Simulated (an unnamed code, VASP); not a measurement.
# What PBEsol and r²SCAN cost for B2Bi

The system is a crystal of composition B2Bi. A run at the r²SCAN level (3 atoms, 6×6×5 k mesh) took 5.6 min in VASP, with 1 MPI rank on an Intel Xeon.

Cell: 3 atoms, space group P6/mmm, edges of 3.616, 3.616 and 3.862 Å, angles of 90°, 90° and 60°, 14.58 Å³ per atom. Single points with forces and stress, computed with VASP 6.6.1. Settings: a 6×6×5 k mesh. Each run used 1 MPI rank on an Intel Xeon.
- PBEsol (plane waves to 500 eV with PAW (B, Bi_d); no spin polarisation): 28 s; no gap, pressure −12.0 GPa
- r²SCAN (plane waves to 550 eV with PAW (B, Bi_d); spin-polarised; also populations): 5.6 min; no gap, pressure −9.0 GPa

No ratio is drawn from the two times, since the runs differ in settings. The time of r²SCAN includes a first step with PBE, which took 91 s.

Starting cell: 3 atoms, space group P6/mmm, edges of 3.008, 3.008 and 3.374 Å, angles of 90°, 90° and 120°, 8.81 Å³ per atom. Relaxation of cell and atoms, computed with the unnamed code. Settings: plane waves to 500 eV with PAW; a 6×6×6 k mesh; no spin polarisation; r²SCAN. Result: relaxed volume 13.76 Å³/atom, no gap.

Each step of the r²SCAN (VASP) run was launched with `mpirun -np 1 vasp_std > vasp.out`.

Times are wall-clock times, each measured once on a host shared with other jobs, which makes it rough. The unnamed code was a development build of December 2026. Results belong to these settings; their convergence is not shown here.
